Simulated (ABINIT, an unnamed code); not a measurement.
# What r²SCAN cost for IrCl2

The system is a crystal of composition IrCl2. A relaxation of cell and atoms at the r²SCAN level (3 atoms, 10×10×5 k mesh) finished in 64 s in the unnamed code, on 2 threads of an Arm Neoverse V1, building on an earlier run.

Starting cell: 3 atoms, space group P-3m1, edges of 3.652, 3.652 and 6.000 Å, angles of 90°, 90° and 120°, 23.10 Å³ per atom. Relaxation of cell and atoms, run with the unnamed code. Further output: DOS, Bader charges, populations and fields on a grid. Settings: plane waves to 500 eV with PAW; a 10×10×5 k mesh; no spin polarisation; started from an earlier run. r²SCAN took 64 s on 2 threads of an Arm Neoverse V1. Result: relaxed volume 21.16 Å³/atom, no gap.

Another cell: 3 atoms, space group P-3m1, edges of 3.735, 3.735 and 5.124 Å, angles of 90°, 90° and 120°, 20.63 Å³ per atom. Single point with forces, computed with ABINIT 10.8.3 (patched build). Settings: plane waves to 762 eV with HGH LDA; a 6×6×4 k mesh; noncollinear spin. Result: no gap, largest force 0.927 eV/Å.

The forces show that the atoms are well away from equilibrium.

The r²SCAN run was launched with `dft run input.yaml --threads 2 --pin off --max-ram 3584MiB --backend cpu --events-out ev --progress --plain --runs-dir out`.

Times are wall-clock times, each measured once on a shared host, where other jobs can slow it. The times of the unnamed code are those of a development build of December 2026. The results hold for the settings shown, and need not be converged.
